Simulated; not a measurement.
# What PBE and r²SCAN cost for Ba2UP2O10

The system is a crystal of composition Ba2UP2O10. A run at the r²SCAN level (15 atoms, 4×4×3 k mesh) needed 1.7 min, on 1 thread of an Intel Xeon Platinum 8488C (Sapphire Rapids). Every run below took under five minutes.

Cell: 15 atoms, space group C2/m, edges of 6.853, 6.853 and 6.953 Å, angles of 101.6°, 101.6° and 46.3°, 15.35 Å³ per atom. Single points with forces, stress, populations and field gradients, computed with an electronic-structure code. Settings: a 4×4×3 k mesh; no spin polarisation. Hardware for each run: 1 thread of an Intel Xeon Platinum 8488C (Sapphire Rapids).

| Method | Basis | Gap (eV) | Pressure (GPa) | Largest force (eV/Å) | Wall time | Notes |
| --- | --- | --- | --- | --- | --- | --- |
| PBE | PAW, 420 eV | 2.26 | 3.0 | 0.005 | 31 s | also fields on a grid |
| r²SCAN | PAW, 500 eV | 2.52 | −0.9 | 0.709 | 1.7 min |  |

No cost ratio is given, since the runs differ in settings.

The r²SCAN run was launched with `dft run input.yaml --threads 1 --pin off --max-ram 3072MiB --backend cpu --events-out ev --progress --plain --runs-dir out`.

Times are wall-clock times, each measured once on a shared host, where other jobs can slow it. The times of the program are those of a development build of December 2026. Gaps are read on the k mesh, which can miss the band edges. Results belong to these settings; their convergence is not shown here.
